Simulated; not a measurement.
# How long does HSE06 take for InGa15P16?

The system is a periodic cell of composition InGa15P16. A run at the HSE06 level (64 atoms, 1×1×1 k mesh) finished in 32 s, on one NVIDIA GB300 GPU and 8 threads of an Arm Neoverse V2. Every run below took under a minute.

Cell: 64 atoms, space group Cmm2, edges of 10.948 Å, angles of 90°, 20.50 Å³ per atom. Single point with forces, populations and analysis of states, run with an electronic-structure code. Settings: plane waves to 420 eV with PAW; a 1×1×1 k mesh; no spin polarisation. HSE06 took 32 s on one NVIDIA GB300 GPU and 8 threads of an Arm Neoverse V2. Result: gap 2.27 eV, largest force 0.063 eV/Å.

Starting cell: 64 atoms, edges of 10.930 Å, angles of 90°, 20.40 Å³ per atom. Relaxation of the atoms and part of the cell, run with an electronic-structure code. Further output: populations. Settings: plane waves to 420 eV with PAW; a 1×1×1 shifted k mesh; no spin polarisation. PBEsol took 6.2 s on one NVIDIA GB300 GPU and 8 threads of an Arm Neoverse V2. Result: relaxed volume 20.50 Å³/atom, gap 2.41 eV.

Each time is the wall time of a single run on a host shared with other jobs, which makes it rough. Other jobs may have used the GPU too. The times of the program are those of a development build of December 2026. Gaps are read on the k mesh, which can miss the band edges. Results belong to these settings; their convergence is not shown here.
